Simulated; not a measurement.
# CH7AlSi2: results and run times by method

CH7AlSi2 (SMILES [CH3][Al]1[SiH2][SiH2]1) has 11 atoms, and is taken here as neutral and with spin multiplicity 1. A run at the CCSD(T)/def2-TZVPP level (255 basis functions) needed 7.8 min, on 2 threads of an Arm Neoverse V2.

Neighbour distances include: Si–Si 2.33 Å, Al–Si 2.41 Å, Al–C 1.95 Å, Si–H 1.49 to 1.50 Å. Single points, run with an electronic-structure code. Each one ran with 2 threads of an Arm Neoverse V2.

| Method | Basis | Energy (hartree) | Correlation energy (hartree) | HOMO–LUMO gap (eV) | Dipole (D) | Wall time | Notes |
| --- | --- | --- | --- | --- | --- | --- | --- |
| BLYP-D4 | def2-TZVPP (255 functions) | −863.70854 | – | 2.52 | – | 3.4 s |  |
| revPBE-D4 | def2-TZVPP (255 functions) | −863.57116 | – | 2.53 | – | 3.4 s |  |
| B97M-V | def2-TZVPP (255 functions) | −863.53065 | – | 2.78 | – | 14 s |  |
| r²SCAN-D4 | def2-TZVPP (255 functions) | −863.62427 | – | 2.84 | 2.16 | 7.5 s | also forces |
| CAM-B3LYP-D4 | def2-TZVPP (255 functions) | −863.71516 | – | 6.36 | – | 5.5 s |  |
| HSE06-D4 | def2-TZVPP (255 functions) | −863.30514 | – | 3.39 | – | 4.9 s |  |
| PBE0-D4 | def2-TZVPP (255 functions) | −863.32774 | – | 4.15 | – | 4.5 s |  |
| B2PLYP | def2-TZVPP (255 functions) | −863.31919 | – | – | – | 8.5 s | 16 frozen orbitals |
| MP2 | def2-QZVPP (477 functions) | −862.27362 | −0.53519 | – | – | 32 s | 16 frozen orbitals |
| RPA@PBE | def2-TZVPP (255 functions) | −862.60246 | −0.94622 | – | – | 7.5 s | 16 frozen orbitals |
| CCSD(T) | def2-TZVPP (255 functions) | −862.29884 | −0.58610 | – | – | 7.8 min | 16 frozen orbitals |

With matching settings and hardware, B2PLYP/def2-TZVPP took about 2.5 times as long as BLYP-D4/def2-TZVPP, RPA@PBE/def2-TZVPP about 2.2 times and CCSD(T)/def2-TZVPP about 140 times. No ratio to BLYP-D4/def2-TZVPP is drawn for r²SCAN-D4/def2-TZVPP or MP2/def2-QZVPP, since the runs differ in settings.

The CCSD(T)/def2-TZVPP run was launched with `dft run in.yaml --threads 2 --pin off --events-out ev --progress --plain --max-ram 4352MiB`.

Times are wall-clock times, each measured once on a host shared with other jobs, which makes it rough. The program was a development build of December 2026, and later builds may differ in speed. Unless noted, its times include a search for a lower state from other starts. Results belong to these settings; their convergence is not shown here.
